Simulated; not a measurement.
The cost of calculations on C2H6Al2

C2H6Al2 has 10 atoms, and is taken here as neutral and with spin multiplicity 1. A run at the r²SCAN-D4/def2-SVP level (94 basis functions) finished in 6.6 s, on 1 thread of an AMD EPYC (Zen 3).

Neighbour distances include: Al–Al 2.57 Å, Al–C 2.16 to 2.17 Å, C–C 1.35 Å, Al–H 1.56 to 1.64 Å. Single points, computed with an electronic-structure code. Hardware for each run: 1 thread of an AMD EPYC (Zen 3).

Method     Basis                    Energy (hartree)  Wall time  Notes
r²SCAN-D4  def2-SVP (94 functions)  −564.29166        6.6 s      no search from other starts
HF         STO-3G (34 functions)    −556.20499        0.61 s

No ratio is drawn from the two times, since the runs differ in settings.

The r²SCAN-D4/def2-SVP run was launched with:
    dft run input.yaml --threads 1 --pin off --max-ram 2610MiB --events-out events.jsonl --progress --plain --runs-dir runs

Times are wall-clock times, each measured once on a host shared with other jobs, which makes it rough. The program was a development build of December 2026, and later builds may differ in speed. Unless noted, its times include a search for a lower state from other starts. Results belong to these settings; their convergence is not shown here.
